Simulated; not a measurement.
# How long does CCSD(T) take for TiSi3H9O3F?

TiSi3H9O3F (SMILES [F][Ti]([O][SiH3])([O][SiH3])[O][SiH3]) has 17 atoms, and is taken here as neutral and with spin multiplicity 1. A run at the CCSD(T)/def2-TZVPP level (440 basis functions) took 38 s, on one NVIDIA H100 GPU and 4 threads of an AMD EPYC 7R13 (Zen 3). Every run below took under a minute.

Neighbour distances: Ti–F 1.76 Å, Ti–O 1.78 Å, Si–O 1.64 Å, Si–H 1.48 to 1.49 Å. Single points, run with an electronic-structure code. Hardware for each run: one NVIDIA H100 GPU and 4 threads of an AMD EPYC 7R13 (Zen 3).

| Method | Basis | Energy (hartree) | Correlation energy (hartree) | HOMO–LUMO gap (eV) | Dipole (D) | Wall time | Notes |
| --- | --- | --- | --- | --- | --- | --- | --- |
| LDA | def2-TZVPP (440 functions) | −2041.61817 | – | 4.53 | – | 6.0 s |  |
| revPBE-D4 | def2-TZVPP (440 functions) | −2049.06962 | – | 4.69 | – | 3.3 s |  |
| B97M-V | def2-TZVPP (440 functions) | −2048.89108 | – | 5.10 | – | 6.0 s |  |
| r²SCAN-D4 | def2-TZVPP (440 functions) | −2049.18191 | – | 5.07 | 1.72 | 7.5 s | also forces |
| HSE06-D4 | def2-TZVPP (440 functions) | −2048.47236 | – | 6.26 | – | 2.8 s |  |
| LC-ωPBE | def2-TZVPP (440 functions) | −2048.77354 | – | 12.03 | – | 2.8 s |  |
| PBE0-D4 | def2-TZVPP (440 functions) | −2048.51589 | – | 7.05 | – | 3.8 s |  |
| PBE-QIDH | def2-TZVPP (440 functions) | −2048.10027 | – | – | – | 6.0 s | 24 frozen orbitals |
| MP2 | def2-QZVPP (801 functions) | −2047.00284 | −1.90049 | – | – | 6.5 s | 24 frozen orbitals |
| RPA@PBE | def2-TZVPP (440 functions) | −2047.71939 | −2.86164 | – | – | 6.5 s | 24 frozen orbitals |
| CCSD(T) | def2-TZVPP (440 functions) | −2046.93024 | −1.88755 | – | – | 38 s | 24 frozen orbitals |

No ratio to LDA/def2-TZVPP is drawn for the higher levels, because of different settings or a GPU on a shared host.

The CCSD(T)/def2-TZVPP run was launched with `dft run in.yaml --threads 4 --pin off --events-out ev --progress --plain --max-ram 66560MiB --backend cuda --devices 0, --max-vram 37GiB`.

Times are wall-clock times, each measured once on a shared host, where other jobs can slow it. Other jobs may have used the GPU too. The program was a development build of December 2026, and later builds may differ in speed. Unless noted, its times include a search for a lower state from other starts. The results hold for the settings shown, and need not be converged.
